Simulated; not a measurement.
# What PBE0 and CCSD(T) cost for CH3CaP

CH3CaP has 6 atoms, and is taken here as neutral and with spin multiplicity 1. A run at the CCSD(T)/def2-TZVPP level (151 basis functions) finished in 39 s, on 1 thread of an Arm Neoverse V1. Every run below took under a minute.

Neighbour distances include: Ca–P 2.72 Å, Ca–C 2.65 Å, C–P 1.69 Å, Ca–H 2.01 to 2.24 Å. Single points, run with an electronic-structure code. Each run used 1 thread of an Arm Neoverse V1.

| Method | Basis | Energy (hartree) | Correlation energy (hartree) | HOMO–LUMO gap (eV) | Dipole (D) | Wall time | Notes |
| --- | --- | --- | --- | --- | --- | --- | --- |
| PBE0 | def2-TZVPD (143 functions) | −1058.45693 | – | 3.65 | 4.39 | 6.0 s | also forces |
| CCSD(T) | def2-TZVPP (151 functions) | −1057.67498 | −0.60106 | – | – | 39 s | 11 frozen orbitals |

No cost ratio is given, since the runs differ in settings.

The CCSD(T)/def2-TZVPP run was launched with `dft run input.yaml --threads 1 --pin off --max-ram 2610MiB --events-out events.jsonl --progress --plain --runs-dir runs`.

Times are wall-clock times, each measured once on a host shared with other jobs, which makes it rough. The program was a development build of December 2026, and later builds may differ in speed. Unless noted, its times include a search for a lower state from other starts. Results belong to these settings; their convergence is not shown here.
